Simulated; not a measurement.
What PBE and PBE0 cost for Al3N3H12

Al3N3H12 has 18 atoms, and is taken here with a charge of −1 and with spin multiplicity 2. A run at the PBE0-D4/def2-TZVPD level (348 basis functions) finished in 52 s, on 4 threads of an Arm Neoverse V1. Every run below took under a minute.

Neighbour distances: Al–N 1.96 Å, Al–H 1.59 to 1.60 Å, N–H 1.03 Å. Single points, computed with an electronic-structure code. Settings: def2-TZVPD (348 functions); unrestricted; no search from other starts. Each run used 4 threads of an Arm Neoverse V1.

Method   Energy (hartree)  Wall time  Notes
LDA      −894.45361        8.5 s      started from an earlier run
PBE-D4   −898.42549        17 s       started from an earlier run
PBE0-D4  −898.51327        52 s

No ratio to PBE-D4 is drawn for PBE0-D4, since the runs differ in settings. The highest filled level lies above zero in at least one run, where the extra charge is then held only by the finite basis.

The PBE0-D4 run was launched with:
    dft run in.yaml --threads 4 --pin off --events-out ev --progress --plain --max-ram 4787MiB

Times are wall-clock times, each measured once on a shared host, where other jobs can slow it. The times of the program are those of a development build of December 2026. Results belong to these settings; their convergence is not shown here.
